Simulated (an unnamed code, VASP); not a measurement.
# What r²SCAN cost for NaAmSe2

The system is a crystal of composition NaAmSe2. A run at the r²SCAN level (4 atoms, 10×10×10 k mesh) took 78 s in the unnamed code, on 4 threads of an Arm Neoverse N1.

Cell: 8 atoms, space group R-3m, edges of 7.236, 7.236 and 14.472 Å, angles of 33.5°, 25.70 Å³ per atom. Single point with forces, stress and fields on a grid, run with VASP 6.6.1. Settings: plane waves to 500 eV with PAW (Am, Na_pv, Se); a 5×5×3 k mesh; no spin polarisation; PBEsol+U (U = 1 eV on Am). Result: no gap, pressure −3.4 GPa, largest force 0.512 eV/Å.

The forces show that the atoms are well away from equilibrium.

Another cell: 4 atoms, space group R-3m, edges of 7.241 Å, angles of 34.2°, 26.78 Å³ per atom. Single point with forces and stress, run with the unnamed code. Settings: plane waves to 500 eV with PAW; a 10×10×10 k mesh; no spin polarisation. r²SCAN took 78 s on 4 threads of an Arm Neoverse N1. Result: gap 0.79 eV, pressure −1.2 GPa, largest force 0.134 eV/Å.

The r²SCAN run was launched with `dft run input.yaml --threads 4 --pin off --max-ram 6144MiB --backend cpu --events-out ev --progress --plain --runs-dir out`.

Times are wall-clock times, each measured once on a host shared with other jobs, which makes it rough. The unnamed code was a development build of December 2026, and later builds may differ in speed. Gaps are read on the k mesh, which can miss the band edges. Results belong to these settings; their convergence is not shown here.
